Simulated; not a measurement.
AlBGeH4: results and run times by method

AlBGeH4 (SMILES [BH]=[Ge+][AlH3-]) has 7 atoms, and is taken here as neutral and with spin multiplicity 3, which need not be its ground state. A run at the r²SCAN-D4/def2-SVP level (84 basis functions) finished in 5.7 s, on 1 thread of an Arm Neoverse V1. Every run below took under ten seconds.

Neighbour distances: Al–Ge 2.56 Å, B–Ge 1.89 Å, Al–H 1.56 to 1.58 Å, B–H 1.16 Å. Single points, computed with an electronic-structure code. Settings: unrestricted. Hardware for each run: 1 thread of an Arm Neoverse V1.

Method     Basis                    Energy (hartree)  Wall time  Notes
r²SCAN-D4  def2-SVP (84 functions)  −2346.13183       5.7 s      no search from other starts
HF         STO-3G (36 functions)    −2317.29429       0.87 s

No cost ratio is given, since the runs differ in settings.

The r²SCAN-D4/def2-SVP run was launched with:
    dft run input.yaml --threads 1 --pin off --max-ram 2610MiB --events-out events.jsonl --progress --plain --runs-dir runs

Times are wall-clock times, each measured once on a shared host, where other jobs can slow it. The times of the program are those of a development build of December 2026. Unless noted, its times include a search for a lower state from other starts. The results hold for the settings shown, and need not be converged.
